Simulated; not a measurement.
ZrNH2 at 10 levels of theory: results, times and hardware

ZrNH2 has 4 atoms, and is taken here with a charge of +1 and with spin multiplicity 1. A run at the CCSDT(Q)/def2-SVP level (55 basis functions) needed 42 s, on 1 thread of an Arm Neoverse V1. Every run below took under five minutes.

Neighbour distances: Zr–N 1.98 Å, N–H 1.01 Å. Single points, run with an electronic-structure code. Settings: core potential.

Method    Basis                       Energy (hartree)  Correlation energy (hartree)  Wall time  Hardware                                            Notes
PBE       def2-TZVPP (115 functions)  −102.66716        –                             10 s       1 × NVIDIA H100 + 2 threads, AMD EPYC 7R13 (Zen 3)  unrestricted
r²SCAN    def2-TZVPP (115 functions)  −102.71551        –                             15 s       1 × NVIDIA H100 + 2 threads, AMD EPYC 7R13 (Zen 3)  unrestricted
HF        def2-TZVPP (115 functions)  −101.92029        –                             18 s       1 thread, AMD EPYC 7R13 (Zen 3)                     unrestricted
B3LYP     def2-TZVPP (115 functions)  −102.74245        –                             15 s       1 × NVIDIA H100 + 2 threads, AMD EPYC 7R13 (Zen 3)  unrestricted
PBE0      def2-TZVPP (115 functions)  −102.64538        –                             12 s       1 × NVIDIA H100 + 2 threads, AMD EPYC 7R13 (Zen 3)  unrestricted
ωB97M-V   def2-TZVPP (115 functions)  −102.61214        –                             18 s       1 × NVIDIA H100 + 2 threads, AMD EPYC 7R13 (Zen 3)  unrestricted
B2PLYP    def2-TZVPP (115 functions)  −102.52461        –                             28 s       1 × NVIDIA H100 + 2 threads, AMD EPYC 7R13 (Zen 3)  5 frozen orbitals; unrestricted
RPA@PBE   def2-TZVPP (115 functions)  −102.36588        −0.47495                      16 s       1 × NVIDIA H100 + 2 threads, AMD EPYC 7R13 (Zen 3)  5 frozen orbitals; unrestricted
CCSD(T)   def2-TZVPP (115 functions)  −102.20440        −0.32993                      63 s       1 thread, AMD EPYC 7R13 (Zen 3)                     5 frozen orbitals
CCSDT(Q)  def2-SVP (55 functions)     −102.07445        −0.27986                      42 s       1 thread, Arm Neoverse V1                           5 frozen orbitals

No ratio to PBE/def2-TZVPP is drawn for the higher levels, because of different hardware or settings or searches for a lower state. ⟨S²⟩ of the unrestricted determinant reaches 1.00, against 0.00 for a pure spin state. The T1 diagnostic reaches 0.050, so coupled cluster is less dependable here than usual.

The CCSDT(Q)/def2-SVP run was launched with:
    dft run in.yaml --threads 1 --pin off --events-out ev --progress --plain --max-ram 2393MiB

Times are wall-clock times, each measured once on a host shared with other jobs, which makes it rough. Other jobs may have used the GPU too. The times of the program are those of a development build of December 2026. Unless noted, its times include a search for a lower state from other starts. The results hold for the settings shown, and need not be converged.
